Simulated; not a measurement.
# WS: results and run times by method

WS has 2 atoms, and is taken here with a charge of +1 and with spin multiplicity 6, which need not be its ground state. A run at the CCSDT(Q)/def2-TZVPP level (98 basis functions) needed 46 s, on one NVIDIA H100 GPU and 2 threads of an AMD EPYC 7R13 (Zen 3).

Neighbour distances: W–S 2.05 Å. Single points, computed with an electronic-structure code. Settings: def2-TZVPP (98 functions); unrestricted; core potential.

| Method | Energy (hartree) | Correlation energy (hartree) | Wall time | Hardware | Notes |
| --- | --- | --- | --- | --- | --- |
| LDA | −463.33931 | – | 3.1 s | 1 × NVIDIA H100 + 2 threads, AMD EPYC 7R13 (Zen 3) |  |
| PBE | −464.71982 | – | 14 s | 1 × NVIDIA H100 + 2 threads, AMD EPYC 7R13 (Zen 3) |  |
| r²SCAN | −464.87063 | – | 10 s | 1 × NVIDIA H100 + 2 threads, AMD EPYC 7R13 (Zen 3) |  |
| HF | −463.61867 | – | 6.0 s | 1 thread, AMD EPYC 7R13 (Zen 3) |  |
| B3LYP | −464.88631 | – | 7.5 s | 1 × NVIDIA H100 + 2 threads, AMD EPYC 7R13 (Zen 3) |  |
| PBE0 | −464.71034 | – | 8.0 s | 1 × NVIDIA H100 + 2 threads, AMD EPYC 7R13 (Zen 3) |  |
| ωB97M-V | −464.73725 | – | 8.5 s | 1 × NVIDIA H100 + 2 threads, AMD EPYC 7R13 (Zen 3) |  |
| B2PLYP | −464.52919 | – | 2.8 s | 1 × NVIDIA H100 + 2 threads, AMD EPYC 7R13 (Zen 3) | 9 frozen orbitals |
| RPA@PBE | −464.03029 | −0.44435 | 4.6 s | 1 × NVIDIA H100 + 2 threads, AMD EPYC 7R13 (Zen 3) | 9 frozen orbitals |
| CCSD(T) | −463.88902 | −0.27034 | 9.0 s | 1 × NVIDIA H100 + 2 threads, AMD EPYC 7R13 (Zen 3) | 9 frozen orbitals |
| CCSDT(Q) | −463.89680 | −0.27812 | 46 s | 1 × NVIDIA H100 + 2 threads, AMD EPYC 7R13 (Zen 3) | 9 frozen orbitals |

No ratio to PBE is drawn for the higher levels, because of searches for a lower state. CCSDT(Q) lies 7.78 millihartree below CCSD(T).

The CCSDT(Q) run was launched with `dft run in.yaml --threads 2 --pin off --events-out ev --progress --plain --max-ram 16896MiB --backend cuda --devices 0, --max-vram 18GiB`.

Times are wall-clock times, each measured once on a host shared with other jobs, which makes it rough. Other jobs may have used the GPU too. The times of the program are those of a development build of December 2026. Unless noted, its times include a search for a lower state from other starts. The results hold for the settings shown, and need not be converged.
